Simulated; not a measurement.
# The cost of calculations on GaAlGeH5F

GaAlGeH5F has 9 atoms, and is taken here as neutral and with spin multiplicity 1. A run at the r²SCAN-D4/def2-SVP level (121 basis functions) finished in 2.0 s, on 2 threads of an Intel Xeon 6975P-C (Granite Rapids). Every run below took under ten seconds.

Neighbour distances include: Ga–Ge 2.66 Å, Al–Ge 2.76 Å, Ga–Al 3.02 Å, Ga–F 1.79 Å. Single points, computed with an electronic-structure code. Hardware for each run: 2 threads of an Intel Xeon 6975P-C (Granite Rapids).
- r²SCAN-D4 (def2-SVP, 121 functions; no search from other starts): 2.0 s; energy −4346.36436 hartree, HOMO–LUMO gap 2.28 eV
- HF (STO-3G, 55 functions): 0.58 s; energy −4292.41927 hartree

No cost ratio is given, since the runs differ in settings.

The r²SCAN-D4/def2-SVP run was launched with `dft run input.yaml --threads 2 --pin off --max-ram 4350MiB --events-out events.jsonl --progress --plain --runs-dir runs`.

Times are wall-clock times, each measured once on a host shared with other jobs, which makes it rough. The times of the program are those of a development build of December 2026. Unless noted, its times include a search for a lower state from other starts. Results belong to these settings; their convergence is not shown here.
